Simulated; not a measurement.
# C3H4CaF2 at 2 levels of theory: results, times and hardware

C3H4CaF2 has 10 atoms, and is taken here as neutral and with spin multiplicity 1. A run at the r²SCAN-D4/def2-SVP level (114 basis functions) finished in 3.3 s, on 2 threads of an Arm Neoverse V1. Every run below took under ten seconds.

Neighbour distances include: Ca–F 1.87 to 2.74 Å, Ca–C 2.27 to 2.92 Å, C–F 1.40 Å, C–C 1.32 to 1.50 Å. Single points, run with an electronic-structure code. Hardware for each run: 2 threads of an Arm Neoverse V1.

| Method | Basis | Energy (hartree) | Wall time | Notes |
| --- | --- | --- | --- | --- |
| r²SCAN-D4 | def2-SVP (114 functions) | −993.51139 | 3.3 s | no search from other starts |
| HF | STO-3G (42 functions) | −980.39774 | 0.24 s |  |

No ratio is drawn from the two times, since the runs differ in settings.

The r²SCAN-D4/def2-SVP run was launched with `dft run input.yaml --threads 2 --pin off --max-ram 4350MiB --events-out events.jsonl --progress --plain --runs-dir runs`.

Times are wall-clock times, each measured once on a shared host, where other jobs can slow it. The program was a development build of December 2026, and later builds may differ in speed. Unless noted, its times include a search for a lower state from other starts. The results hold for the settings shown, and need not be converged.
